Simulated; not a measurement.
# AlPH6: results and run times by method

AlPH6 has 8 atoms, and is taken here as neutral and with spin multiplicity 1. A geometry optimisation at the r²SCAN-D4/def2-SVP level (66 basis functions) took 51 s, on 1 thread of an Arm Neoverse V1. Every run below took under a minute.

Neighbour distances at the start: P–H 1.43 Å, Al–H 1.57 to 1.59 Å. No bond of normal length joins AlH3 and PH3, which come within 1.87 Å. Geometry optimisation, computed with an electronic-structure code. Settings: def2-SVP (66 functions). r²SCAN-D4 took 51 s on 1 thread of an Arm Neoverse V1. Result: energy −587.09073 hartree, dipole 1.19 D.

Neighbour distances at the start: P–H 1.44 Å, Al–H 1.57 to 1.60 Å. No bond of normal length joins AlH3 and PH3, which come within 1.87 Å. Geometry optimisation, run with an electronic-structure code. Settings: 6-31G* (50 functions). PBE-D4 took 15 s on 1 thread of an Arm Neoverse V1. Result: energy −586.98206 hartree, dipole 1.04 D.

The r²SCAN-D4/def2-SVP run was launched with `dft run input.yaml --threads 1 --pin off --max-ram 2048MiB --backend cpu --events-out ev --progress --plain --runs-dir out`.

Each time is the wall time of a single run on a shared host, where other jobs can slow it. The program was a development build of December 2026, and later builds may differ in speed. Unless noted, its times include a search for a lower state from other starts. Results belong to these settings; their convergence is not shown here.
